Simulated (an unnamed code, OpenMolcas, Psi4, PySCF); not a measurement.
# How long does CCSD(T) take for C2H3ClO?

C2H3ClO (SMILES CC(=O)Cl) has 7 atoms, and is taken here as neutral and with spin multiplicity 3, which need not be its ground state. A run at the CCSD(T)/cc-pVDZ level (75 basis functions) needed 35 s in the unnamed code, on 1 thread of an Arm Neoverse V2.

Neighbour distances: C–Cl 1.79 Å, C–O 1.18 Å, C–C 1.49 Å, C–H 1.09 Å. Single points, computed with the unnamed code. Settings: cc-pVDZ (75 functions); unrestricted. Hardware for each run: 1 thread of an Arm Neoverse V2.

| Method | Energy (hartree) | Correlation energy (hartree) | Wall time | Notes |
| --- | --- | --- | --- | --- |
| BLYP | −613.23298 | – | 7.5 s |  |
| PBE | −612.92003 | – | 8.1 s |  |
| r²SCAN | −613.18100 | – | 16 s |  |
| HF | −611.72317 | – | 3.6 s |  |
| HSE06 | −612.95252 | – | 11 s |  |
| PBE0 | −612.96773 | – | 11 s |  |
| ωB97M-V | −613.20077 | – | 93 s |  |
| B2PLYP | −612.98443 | – | 15 s | 8 frozen orbitals |
| MP2 | −612.25598 | −0.53281 | 3.9 s | 8 frozen orbitals |
| RPA@PBE0 | −612.50076 | −0.80388 | 18 s | 8 frozen orbitals |
| CCSD(T) | −612.32219 | −0.59903 | 35 s | 8 frozen orbitals |

No ratio to PBE is drawn for the higher levels, because of different settings or searches for a lower state. MP2 gives 89 % of the correlation energy of CCSD(T).

The geometry is the same as above. Single points, run with Psi4 1.11. Settings: cc-pVDZ (75 functions); unrestricted. Each run used 1 thread of an Intel Xeon at 2.5 GHz (Skylake/Cascade Lake).

| Method | Energy (hartree) | Correlation energy (hartree) | Dipole (D) | Notes |
| --- | --- | --- | --- | --- |
| revPBE | −613.16292 | – | 1.62 |  |
| M06-L | −613.26865 | – | 1.79 |  |
| ωB97M-V | −613.20077 | – | 1.63 |  |
| B2PLYP | −612.98446 | – | – | 8 frozen orbitals; density fitting for correlation |
| MP2 | −612.25598 | −0.53281 | – | 8 frozen orbitals |
| MP3 | −612.29545 | −0.57228 | – | 8 frozen orbitals |
| CCSD(T) | −612.32219 | −0.59903 | – | 8 frozen orbitals |

MP2 gives 89 % of the correlation energy of CCSD(T).

The geometry is the same as above. Single points, run with PySCF 2.14.0. Settings: cc-pVDZ (75 functions); unrestricted. Hardware for each run: 1 thread of an Arm Neoverse V1.

| Method | Energy (hartree) | Correlation energy (hartree) | Dipole (D) | Notes |
| --- | --- | --- | --- | --- |
| PBE | −612.92003 | – | 1.63 |  |
| r²SCAN | −613.18099 | – | 1.76 |  |
| PBE0 | −612.96773 | – | 1.69 |  |
| B2PLYP | −612.98443 | – | – | 8 frozen orbitals |
| CCSD(T) | −612.32219 | −0.59903 | – | 8 frozen orbitals |

The geometry is the same as above. Single points, run with OpenMolcas 26.06. Settings: cc-pVDZ (75 functions). Hardware for each run: 1 thread of an Arm Neoverse V2.

| Method | Energy (hartree) | Dipole (D) | Notes |
| --- | --- | --- | --- |
| PBE | −612.92003 | 1.63 | unrestricted |
| r²SCAN | −613.18099 | 1.76 | unrestricted |
| HF | −611.72317 | 1.82 | unrestricted |
| PBE0 | −612.96773 | 1.69 | unrestricted |
| CCSD(T) | −612.32214 | – | 8 frozen orbitals; restricted open-shell |

The CCSD(T) (unnamed code) run was launched with `dft run in.yaml --threads 1 --pin off --max-ram 3480MiB --events-out events.jsonl --progress --plain --runs-dir runs`.

Each time is the wall time of a single run on a shared host, where other jobs can slow it. The times of the unnamed code are those of a development build of December 2026. Unless noted, its times include a search for a lower state from other starts. The results hold for the settings shown, and need not be converged.
